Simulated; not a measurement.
# What PBEsol and HSE06 cost for MgB23O35

The system is a supercell of composition MgB23O35 with a charge of −1 per cell. A run at the HSE06 level (59 atoms, 1×1×1 shifted k mesh) took 1.8 min, on 8 threads of an Intel Xeon at 2.5 GHz (Skylake/Cascade Lake), building on an earlier run. Every run below took under five minutes.

Cell: 59 atoms, edges of 11.257, 11.257 and 9.429 Å, angles of 131.3°, 131.3° and 84°, 9.29 Å³ per atom. Single points with forces, run with an electronic-structure code. Settings: no spin polarisation. Hardware for each run: 8 threads of an Intel Xeon at 2.5 GHz (Skylake/Cascade Lake).

| Method | Basis | k mesh | Gap (eV) | Largest force (eV/Å) | Wall time | Notes |
| --- | --- | --- | --- | --- | --- | --- |
| PBEsol | PAW (an earlier set), 420 eV | 2×2×2 shifted | 3.27 | 0.072 | 23 s | started from an earlier run; also populations and analysis of states |
| r²SCAN | PAW (an earlier set), 500 eV | 1×1×1 shifted | 4.24 | 0.265 | 19 s |  |
| HSE06 | PAW (an earlier set), 420 eV | 1×1×1 shifted | 5.03 | 0.390 | 1.8 min | started from an earlier run; also populations and analysis of states |

No ratio to PBEsol is drawn for r²SCAN or HSE06, since the runs differ in settings.

The HSE06 run was launched with `dft run input.yaml --threads 8 --pin off --max-ram 19783MiB --backend cpu --events-out ev --progress --plain --runs-dir out`.

Times are wall-clock times, each measured once on a host shared with other jobs, which makes it rough. The times of the program are those of a development build of December 2026. Gaps lie between the cell's highest filled and lowest empty level on the k mesh. The 1×1×1 and 2×2×2 meshes are coarse, and a denser one would cost more. Results belong to these settings; their convergence is not shown here.
